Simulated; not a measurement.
The cost of calculations on Pb2S4

Pb2S4 has 6 atoms, and is taken here as neutral and with spin multiplicity 1. A run at the CCSD(T)/def2-SVP level (124 basis functions) finished in 5.0 s, on 4 threads of an AMD EPYC 9B45 (Zen 5), building on an earlier run. Every run below took under ten seconds.

Neighbour distances: Pb–Pb 3.48 Å, Pb–S 2.82 Å, S–S 2.20 Å. Single points, computed with an electronic-structure code. Settings: no search from other starts; core potential; started from an earlier run. Each run used 4 threads of an AMD EPYC 9B45 (Zen 5).

Method     Basis                      Energy (hartree)  Correlation energy (hartree)  HOMO–LUMO gap (eV)  Wall time  Notes
PBE-D4     def2-TZVP (248 functions)  −1978.16808       –                             2.43                1.6 s      also forces
revPBE-D4  def2-TZVP (248 functions)  −1978.65995       –                             2.48                1.3 s
r²SCAN-D4  def2-TZVP (248 functions)  −1978.83061       –                             2.79                2.8 s
PBE0-D4    def2-TZVP (248 functions)  −1978.20771       –                             4.04                3.0 s
B2PLYP     def2-TZVP (248 functions)  −1977.78642       –                             –                   4.2 s      28 frozen orbitals
CCSD(T)    def2-SVP (124 functions)   −1974.18697       −0.78051                      –                   5.0 s      28 frozen orbitals

No ratio to PBE-D4/def2-TZVP is drawn for the higher levels, since the runs differ in settings.

The CCSD(T)/def2-SVP run was launched with:
    dft run in.yaml --threads 4 --pin off --events-out ev --progress --plain --max-ram 4787MiB

Each time is the wall time of a single run on a shared host, where other jobs can slow it. The program was a development build of December 2026, and later builds may differ in speed. The results hold for the settings shown, and need not be converged.
